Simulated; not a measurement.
# How long does CCSD(T) take for Be5?

Be5 has 5 atoms, and is taken here as neutral and with spin multiplicity 1. A run at the CCSD(T)/def2-TZVPP level (95 basis functions) needed 3.7 s, on 4 threads of an Arm Neoverse V2, building on an earlier run. Every run below took under ten seconds.

Neighbour distances: Be–Be 2.15 Å. Single points, run with an electronic-structure code. Settings: no search from other starts; started from an earlier run. Each one ran with 4 threads of an Arm Neoverse V2.

| Method | Basis | Energy (hartree) | Correlation energy (hartree) | HOMO–LUMO gap (eV) | Wall time | Notes |
| --- | --- | --- | --- | --- | --- | --- |
| LDA | def2-TZVP (95 functions) | −72.43544 | – | 0.35 | 0.60 s |  |
| PBE | def2-TZVP (95 functions) | −73.32164 | – | 0.45 | 0.91 s | also forces |
| r²SCAN | def2-TZVP (95 functions) | −73.41646 | – | 0.63 | 1.4 s |  |
| HSE06 | def2-TZVP (95 functions) | −73.34232 | – | 1.23 | 1.3 s |  |
| PBE0 | def2-TZVP (95 functions) | −73.34924 | – | 1.97 | 0.91 s |  |
| CCSD(T) | def2-TZVPP (95 functions) | −73.33533 | −0.38063 | – | 3.7 s | no frozen orbitals |

No ratio to PBE/def2-TZVP is drawn for the higher levels, since the runs differ in settings.

The CCSD(T)/def2-TZVPP run was launched with `dft run in.yaml --threads 4 --pin off --events-out ev --progress --plain --max-ram 3916MiB`.

Times are wall-clock times, each measured once on a host shared with other jobs, which makes it rough. The times of the program are those of a development build of December 2026. The results hold for the settings shown, and need not be converged.
